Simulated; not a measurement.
# Timings for C4H12N2: HF and r²SCAN

C4H12N2 (SMILES CC(C)NCN) has 18 atoms, and is taken here as neutral and with spin multiplicity 1. A run at the r²SCAN-D4/def2-SVP level (144 basis functions) took 8.1 s, on 2 threads of an AMD EPYC (Zen 3). Every run below took under ten seconds.

Neighbour distances: C–N 1.44 to 1.46 Å, C–C 1.53 Å, N–H 1.01 to 1.02 Å, C–H 1.09 to 1.10 Å. Single points, run with an electronic-structure code. Each one ran with 2 threads of an AMD EPYC (Zen 3).

| Method | Basis | Energy (hartree) | Wall time | Notes |
| --- | --- | --- | --- | --- |
| r²SCAN-D4 | def2-SVP (144 functions) | −268.77946 | 8.1 s | no search from other starts |
| HF | STO-3G (42 functions) | −264.08526 | 0.99 s |  |

No ratio is drawn from the two times, since the runs differ in settings.

The r²SCAN-D4/def2-SVP run was launched with `dft run input.yaml --threads 2 --pin off --max-ram 4350MiB --events-out events.jsonl --progress --plain --runs-dir runs`.

Each time is the wall time of a single run on a host shared with other jobs, which makes it rough. The program was a development build of December 2026, and later builds may differ in speed. Unless noted, its times include a search for a lower state from other starts. The results hold for the settings shown, and need not be converged.
